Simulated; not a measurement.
# The cost of calculations on Sn27H34

Sn27H34 has 61 atoms, and is taken here with a charge of −1 and with spin multiplicity 2. A run at the B3LYP-D4/def2-SVP level (872 basis functions) needed 41 s, on one NVIDIA H100 GPU and 11 threads of an AMD EPYC 7R13 (Zen 3), building on an earlier run.

Neighbour distances: Sn–Sn 2.80 to 2.84 Å, Sn–H 1.72 to 1.73 Å. Single points, computed with an electronic-structure code. Settings: def2-SVP (872 functions); unrestricted; no search from other starts; density fitting; core potential. Hardware for each run: one NVIDIA H100 GPU and 11 threads of an AMD EPYC 7R13 (Zen 3).

| Method | Energy (hartree) | Wall time | Notes |
| --- | --- | --- | --- |
| PBE-D4 | −5807.19302 | 14 s | started from an earlier run |
| B3LYP-D4 | −5809.34833 | 41 s | started from an earlier run |
| PBE0-D4 | −5807.51585 | 38 s |  |

No ratio to PBE-D4 is drawn for B3LYP-D4 or PBE0-D4, because of different settings or a start from an earlier run.

The B3LYP-D4 run was launched with `dft run in.yaml --threads 11 --pin off --events-out ev --progress --plain --max-ram 174080MiB --backend cuda --devices 0, --max-vram 75GiB`.

Each time is the wall time of a single run on a host shared with other jobs, which makes it rough. The times of the program are those of a development build of December 2026. Results belong to these settings; their convergence is not shown here.
